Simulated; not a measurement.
# C2H4OSi at 6 levels of theory: results, times and hardware

C2H4OSi has 8 atoms, and is taken here as neutral and with spin multiplicity 1. A run at the CCSD(T)/def2-TZVPP level (191 basis functions) needed 54 s, on 2 threads of an Arm Neoverse V2. Every run below took under a minute.

Neighbour distances include: Si–O 2.13 Å, Si–C 1.72 Å, C–C 1.31 Å, O–H 0.96 to 0.97 Å. Single points, computed with an electronic-structure code. Settings: def2-TZVPP (191 functions). Each one ran with 2 threads of an Arm Neoverse V2.

| Method | Energy (hartree) | Correlation energy (hartree) | HOMO–LUMO gap (eV) | Wall time | Notes |
| --- | --- | --- | --- | --- | --- |
| PBE-D4 | −442.98055 | – | – | 1.9 s |  |
| r²SCAN-D4 | −443.19030 | – | – | 3.8 s |  |
| B3LYP-D4 | −443.33950 | – | – | 2.8 s |  |
| PBE0-D4 | −443.00584 | – | 4.17 | 2.7 s |  |
| ωB97M-V | −443.22708 | – | – | 8.5 s |  |
| CCSD(T) | −442.55626 | −0.73763 | – | 54 s | 8 frozen orbitals |

At the same numerical settings on the same kind of machine, r²SCAN-D4 took about 2.0 times as long as PBE-D4, ωB97M-V about 4.5 times and CCSD(T) about 28 times.

The CCSD(T) run was launched with `dft run in.yaml --threads 2 --pin off --events-out ev --progress --plain --max-ram 4352MiB`.

Times are wall-clock times, each measured once on a host shared with other jobs, which makes it rough. The times of the program are those of a development build of December 2026. Unless noted, its times include a search for a lower state from other starts. Results belong to these settings; their convergence is not shown here.
